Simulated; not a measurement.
# GeSiH5OCl: results and run times by method

GeSiH5OCl (SMILES [OH][GeH]([SiH3])[Cl]) has 9 atoms, and is taken here as neutral and with spin multiplicity 1. A run at the CCSD(T)/def2-SVP level (107 basis functions) needed 20 s, on 2 threads of an AMD EPYC (Zen 3).

Neighbour distances include: Ge–Cl 2.20 Å, Ge–Si 2.39 Å, Ge–O 1.80 Å, Ge–H 1.56 Å. Single points, run with an electronic-structure code. Each one ran with 2 threads of an AMD EPYC (Zen 3).
- MP2 (def2-TZVPP, 233 functions; 20 frozen orbitals): 13 s; energy −2902.51754 hartree, correlation energy −0.81294 hartree
- CCSD(T) (def2-SVP, 107 functions; 20 frozen orbitals): 20 s; energy −2901.78494 hartree, correlation energy −0.70791 hartree

No ratio is drawn from the two times, since the runs differ in settings.

Another geometry was used too. Neighbour distances include: Ge–Cl 2.11 Å, Ge–Si 2.37 Å, Ge–O 1.77 Å, Ge–H 1.55 Å. Single point, run with an electronic-structure code. Settings: def2-SVP (107 functions); no search from other starts. r²SCAN-D4 took 3.6 s on 2 threads of an AMD EPYC (Zen 3). Result: energy −2904.32522 hartree, HOMO–LUMO gap 5.77 eV.

The CCSD(T)/def2-SVP run was launched with `dft run input.yaml --threads 2 --pin off --max-ram 5220MiB --events-out events.jsonl --progress --plain --runs-dir runs`.

Each time is the wall time of a single run on a shared host, where other jobs can slow it. The times of the program are those of a development build of December 2026. Unless noted, its times include a search for a lower state from other starts. The results hold for the settings shown, and need not be converged.
